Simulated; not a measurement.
How long does r²SCAN take for SnSiH2F2?

SnSiH2F2 has 6 atoms, and is taken here as neutral and with spin multiplicity 1. A run at the r²SCAN-D4/def2-SVP level (82 basis functions) took 1.2 s, on 2 threads of an Intel Xeon Platinum 8375C (Ice Lake). Every run below took under ten seconds.

Neighbour distances: Sn–Si 2.67 Å, Sn–F 2.08 Å, Si–F 1.68 Å. No bond of normal length joins SnSiF2, H and H, which come within 0.80 Å. Single points, run with an electronic-structure code. Each one ran with 2 threads of an Intel Xeon Platinum 8375C (Ice Lake).

Method     Basis                    Energy (hartree)  HOMO–LUMO gap (eV)  Wall time  Notes
r²SCAN-D4  def2-SVP (82 functions)  −704.37372        0.68                1.2 s      no search from other starts; core potential
HF         STO-3G (48 functions)    −6445.99594       –                   0.59 s

No cost ratio is given, since the runs differ in settings.

The r²SCAN-D4/def2-SVP run was launched with:
    dft run input.yaml --threads 2 --pin off --max-ram 4350MiB --events-out events.jsonl --progress --plain --runs-dir runs

Each time is the wall time of a single run on a host shared with other jobs, which makes it rough. The times of the program are those of a development build of December 2026. Unless noted, its times include a search for a lower state from other starts. Results belong to these settings; their convergence is not shown here.
